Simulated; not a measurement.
# Ga48N47Cl: results and run times by method

The system is a supercell of composition Ga48N47Cl. A run at the HSE06 level (96 atoms, 1×1×1 shifted k mesh) needed 25 s, on one NVIDIA H100 GPU and 4 threads of an AMD EPYC 7R13 (Zen 3), building on an earlier run. Every run below took under a minute.

Cell: 96 atoms, edges of 11.150, 11.150 and 10.487 Å, angles of 90°, 90° and 120°, 11.76 Å³ per atom. Single points with forces, run with an electronic-structure code. Settings: no spin polarisation. Each one ran with one NVIDIA H100 GPU and 4 threads of an AMD EPYC 7R13 (Zen 3).

| Method | Basis | k mesh | Gap (eV) | Largest force (eV/Å) | Wall time | Notes |
| --- | --- | --- | --- | --- | --- | --- |
| PBE | PAW (an earlier set), 420 eV | 2×2×2 shifted | 0.58 | 0.056 | 9.9 s | started from an earlier run; also populations and analysis of states |
| r²SCAN | PAW (an earlier set), 500 eV | 1×1×1 shifted | 0.62 | 0.090 | 3.1 s |  |
| HSE06 | PAW (an earlier set), 420 eV | 1×1×1 shifted | 0.81 | 0.126 | 25 s | started from an earlier run; also populations and analysis of states |

No ratio to PBE is drawn for r²SCAN or HSE06, since the runs differ in settings. At one k point in this cell, the results of HSE06 may be off.

Each time is the wall time of a single run on a host shared with other jobs, which makes it rough. Other jobs may have used the GPU too. The times of the program are those of a development build of December 2026. Gaps lie between the cell's highest filled and lowest empty level on the k mesh. Results belong to these settings; their convergence is not shown here.
